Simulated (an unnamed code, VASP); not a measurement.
# In32O48 at 2 levels of theory: results, times and hardware

The system is a disordered cell of composition In32O48. A run at the HSE06 level (80 atoms, 1×1×1 k mesh) took 36 s in the unnamed code, on one NVIDIA GB300 GPU and 8 threads of an Arm Neoverse V2.

Cell: 80 atoms, edges of 10.466 Å, angles of 90°, 14.33 Å³ per atom. Single point with forces, populations and analysis of states, computed with the unnamed code. Settings: plane waves to 420 eV with PAW; a 1×1×1 k mesh; no spin polarisation. HSE06 took 36 s on one NVIDIA GB300 GPU and 8 threads of an Arm Neoverse V2. Result: gap 2.65 eV, largest force 0.453 eV/Å.

At one k point in this cell, the results of HSE06 may be off.

The cell is the same as above. Single point with forces, stress and fields on a grid, computed with VASP 6.6.1. Settings: plane waves to 520 eV with PAW (In_d, O); a 1×1×1 k mesh; no spin polarisation. PBEsol result: gap 2.43 eV, pressure −1.8 GPa, largest force 0.210 eV/Å.

The HSE06 run was launched with `dft run in.yaml --threads 8 --pin off --max-ram 118750MiB --runs-dir r --events-out ev --progress --plain --backend cuda --devices 0,`.

Each time is the wall time of a single run on a shared host, where other jobs can slow it. Other jobs may have used the GPU too. The unnamed code was a development build of December 2026, and later builds may differ in speed. Gaps lie between the cell's highest filled and lowest empty level on the k mesh. The results hold for the settings shown, and need not be converged.
